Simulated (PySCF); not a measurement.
# C4H9FOSi at 3 levels of theory: results, times and hardware

C4H9FOSi (SMILES CC=C(F)[SiH2]OC) has 16 atoms, and is taken here as neutral and with spin multiplicity 1. An NMR calculation at the PBE0/pcSseg-1 level (171 basis functions) took 28 s in PySCF, on 1 thread of an Arm Neoverse V1. Every run below took under a minute.

Neighbour distances include: Si–O 1.62 Å, Si–C 1.89 Å, C–F 1.37 Å, C–O 1.40 Å. NMR calculations, run with PySCF 2.14.0 (with in-house routines). Settings: density fitting. Each one ran with 1 thread of an Arm Neoverse V1.

| Method | Basis | Mean C shielding (ppm) | Mean H shielding (ppm) | HOMO–LUMO gap (eV) | Wall time | Notes |
| --- | --- | --- | --- | --- | --- | --- |
| B97-D | pcSseg-1 (171 functions) | 92.0 | 28.07 | 4.85 | 33 s | also field gradients and a triplet excitation |
| KT3 | MINI (48 functions) | 145.1 | 27.61 | 5.09 | 7.4 s |  |
| PBE0 | pcSseg-1 (171 functions) | 94.9 | 27.95 | 6.90 | 28 s | also field gradients |

No ratio to B97-D/pcSseg-1 is drawn for PBE0/pcSseg-1, since the runs differ in settings.

Each time is the wall time of a single run on a host shared with other jobs, which makes it rough. Results belong to these settings; their convergence is not shown here.
